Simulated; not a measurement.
CGe4 at 9 levels of theory: results, times and hardware

CGe4 has 5 atoms, and is taken here as neutral and with spin multiplicity 1. A run at the CCSD(T)/def2-SVP level (142 basis functions) needed 27 s, on 4 threads of an Arm Neoverse V2, building on an earlier run. Every run below took under a minute.

Neighbour distances: Ge–Ge 2.55 Å, Ge–C 1.96 Å. Single points, run with an electronic-structure code. Settings: no search from other starts. Hardware for each run: 4 threads of an Arm Neoverse V2.

Method     Basis                      Energy (hartree)  Correlation energy (hartree)  HOMO–LUMO gap (eV)  Dipole (D)  Wall time  Notes
PBE-D4     def2-TZVP (223 functions)  −8344.86070       –                             2.22                0.12        3.3 s      started from an earlier run; also forces
r²SCAN-D4  def2-TZVP (223 functions)  −8346.07357       –                             2.46                –           7.0 s      started from an earlier run
HF         6-31G (117 functions)      −8337.88482       –                             7.38                –           1.4 s
B3LYP-D4   def2-TZVP (223 functions)  −8346.32019       –                             3.24                –           6.0 s      started from an earlier run
HSE06-D4   def2-TZVP (223 functions)  −8345.04755       –                             2.87                –           6.0 s      started from an earlier run
PBE0-D4    def2-TZVP (223 functions)  −8345.04533       –                             3.60                –           8.0 s      started from an earlier run
MP2        def2-TZVP (223 functions)  −8340.41429       −1.12652                      –                   –           7.0 s      37 frozen orbitals; started from an earlier run
RPA@PBE    def2-TZVP (223 functions)  −8340.81636       −1.63418                      –                   –           6.5 s      37 frozen orbitals; started from an earlier run
CCSD(T)    def2-SVP (142 functions)   −8339.21709       −1.03348                      –                   –           27 s       37 frozen orbitals; started from an earlier run

No ratio to PBE-D4/def2-TZVP is drawn for the higher levels, since the runs differ in settings.

The CCSD(T)/def2-SVP run was launched with:
    dft run in.yaml --threads 4 --pin off --events-out ev --progress --plain --max-ram 4787MiB

Each time is the wall time of a single run on a host shared with other jobs, which makes it rough. The times of the program are those of a development build of December 2026. Results belong to these settings; their convergence is not shown here.
